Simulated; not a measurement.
# How long does CCSD(T) take for C3H6O3SSi?

C3H6O3SSi (SMILES C=C(C=O)S[SiH](O)O) has 14 atoms, and is taken here as neutral and with spin multiplicity 1. A run at the CCSD(T)/def2-SVP level (150 basis functions) finished in 44 s, on 4 threads of an Arm Neoverse V2. Every run below took under a minute.

Neighbour distances include: Si–S 2.20 Å, C–S 1.76 Å, Si–O 1.66 Å, C–O 1.22 Å. Single points, run with an electronic-structure code. Each run used 4 threads of an Arm Neoverse V2.
- MP2 (def2-TZVPP, 354 functions; 16 frozen orbitals): 12 s; energy −1029.90329 hartree, correlation energy −1.47788 hartree
- CCSD(T) (def2-SVP, 150 functions; 16 frozen orbitals): 44 s; energy −1029.01872 hartree, correlation energy −1.25994 hartree

No ratio is drawn from the two times, since the runs differ in settings.

Another geometry was used too. Neighbour distances include: Si–S 2.19 Å, C–S 1.75 Å, Si–O 1.62 to 1.64 Å, C–O 1.20 Å. Single point, run with an electronic-structure code. Settings: def2-SVP (150 functions); no search from other starts. r²SCAN-D4 took 2.4 s on 4 threads of an Arm Neoverse V2. Result: energy −1030.66503 hartree.

The CCSD(T)/def2-SVP run was launched with `dft run input.yaml --threads 4 --pin off --max-ram 7830MiB --events-out events.jsonl --progress --plain --runs-dir runs`.

Times are wall-clock times, each measured once on a host shared with other jobs, which makes it rough. The times of the program are those of a development build of December 2026. Unless noted, its times include a search for a lower state from other starts. Results belong to these settings; their convergence is not shown here.
